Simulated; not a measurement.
# W3Si: results and run times by method

W3Si has 4 atoms, and is taken here as neutral and with spin multiplicity 1. A run at the HSE06-D4/def2-TZVP level (157 basis functions) needed 2.8 s, on 4 threads of an Arm Neoverse V2, building on an earlier run. Every run below took under ten seconds.

Neighbour distances: W–W 2.24 to 2.82 Å, W–Si 2.37 Å. Single points, run with an electronic-structure code. Settings: def2-TZVP (157 functions); no search from other starts; core potential; started from an earlier run. Each run used 4 threads of an Arm Neoverse V2.
- PBE-D4 (also forces): 2.6 s; energy −490.65858 hartree, HOMO–LUMO gap 0.48 eV, dipole 2.33 D
- r²SCAN-D4: 4.8 s; energy −490.70201 hartree, HOMO–LUMO gap 0.68 eV
- HSE06-D4: 2.8 s; energy −490.45761 hartree, HOMO–LUMO gap 1.04 eV
- LC-ωPBE: 4.8 s; energy −490.40709 hartree, HOMO–LUMO gap 5.49 eV
- PBE0-D4: 2.8 s; energy −490.46121 hartree, HOMO–LUMO gap 1.75 eV

No ratio to PBE-D4 is drawn for the higher levels, since the runs differ in settings.

The HSE06-D4 run was launched with `dft run in.yaml --threads 4 --pin off --events-out ev --progress --plain --max-ram 3916MiB`.

Each time is the wall time of a single run on a host shared with other jobs, which makes it rough. The program was a development build of December 2026, and later builds may differ in speed. The results hold for the settings shown, and need not be converged.
